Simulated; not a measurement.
# InHSO: results and run times by method

InHSO (SMILES [O+]1=[In-2][SH+]1) has 4 atoms, and is taken here as neutral and with spin multiplicity 1. A run at the CCSD(T)/def2-TZVPP level (137 basis functions) finished in 52 s, on 1 thread of an Intel Xeon at 2.5 GHz (Skylake/Cascade Lake). Every run below took under a minute.

Neighbour distances: In–S 2.71 Å, In–O 2.18 Å, S–O 1.61 Å, S–H 1.36 Å. Single points, run with an electronic-structure code. Each run used 1 thread of an Intel Xeon at 2.5 GHz (Skylake/Cascade Lake).

| Method | Basis | Energy (hartree) | Wall time | Notes |
| --- | --- | --- | --- | --- |
| r²SCAN-D4 | def2-SVP (63 functions) | −663.97444 | 2.6 s | no search from other starts; core potential |
| HF | STO-3G (42 functions) | −6150.40784 | 1.4 s |  |

No cost ratio is given, since the runs differ in settings.

Another geometry was used too. Neighbour distances: In–S 2.92 Å, In–O 2.14 Å, S–O 1.67 Å, S–H 1.37 Å. Single point, run with an electronic-structure code. Settings: def2-TZVPP (137 functions); core potential. CCSD(T) (10 frozen orbitals) took 52 s on 1 thread of an Intel Xeon at 2.5 GHz (Skylake/Cascade Lake). Result: energy −662.96481 hartree, correlation energy −0.72475 hartree.

The CCSD(T)/def2-TZVPP run was launched with `dft run input.yaml --threads 1 --pin off --max-ram 2610MiB --events-out events.jsonl --progress --plain --runs-dir runs`.

Times are wall-clock times, each measured once on a host shared with other jobs, which makes it rough. The times of the program are those of a development build of December 2026. Unless noted, its times include a search for a lower state from other starts. The results hold for the settings shown, and need not be converged.
